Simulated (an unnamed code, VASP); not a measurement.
# Timings for Au: PBE, HSE06 and more

The system is a periodic cell of composition Au. A run at the HSE06 level (2 atoms, 6×6×4 k mesh) took 28 s in the unnamed code, on one NVIDIA H100 GPU and 2 threads of an AMD EPYC 7R13 (Zen 3).

Cell: 2 atoms, edges of 2.815, 2.820 and 5.191 Å, angles of 103.1°, 102.7° and 90.3°, 19.55 Å³ per atom. Single points with forces and stress, run with the unnamed code. Settings: a 6×6×4 k mesh; no spin polarisation.

| Method | Basis | Gap (eV) | Pressure (GPa) | Largest force (eV/Å) | Wall time | Hardware |
| --- | --- | --- | --- | --- | --- | --- |
| PBE | PAW, 420 eV | none | −1.7 | 0.032 | 1.4 s | 1 thread, Intel Xeon 6975P-C (Granite Rapids) |
| r²SCAN | PAW, 500 eV | none | −5.0 | 0.032 | 3.7 s | 1 thread, Intel Xeon 6975P-C (Granite Rapids) |
| HSE06 | PAW, 420 eV | none | −4.3 | 0.064 | 28 s | 1 × NVIDIA H100 + 2 threads, AMD EPYC 7R13 (Zen 3) |
| PBE0 | PAW, 420 eV | none | −4.2 | 0.061 | 51 s | 1 × NVIDIA H100 + 2 threads, AMD EPYC 7R13 (Zen 3) |

No ratio to PBE is drawn for r²SCAN, HSE06 or PBE0, since the runs differ in hardware or settings.

Starting cell: 4 atoms, space group Cmce, edges of 4.411, 4.411 and 4.489 Å, angles of 90°, 90° and 118.9°, 19.12 Å³ per atom. Relaxations of cell and atoms, computed with VASP 6.6.1. Settings: plane waves to 600 eV with PAW (Au); a 4×4×4 k mesh; no spin polarisation.

| Method | Relaxed volume (Å³/atom) | Gap (eV) |
| --- | --- | --- |
| PBEsol | 17.02 | none |
| r²SCAN | 17.97 | none |

The cell relaxes to 17.97 Å³ per atom with r²SCAN, against 17.02 with PBEsol.

Each step of the r²SCAN (VASP) run was launched with `mpirun -np 1 vasp_std > vasp.out`.

Times are wall-clock times, each measured once on a host shared with other jobs, which makes it rough. Other jobs may have used the GPU too. The unnamed code was a development build of December 2026, and later builds may differ in speed. The results hold for the settings shown, and need not be converged.
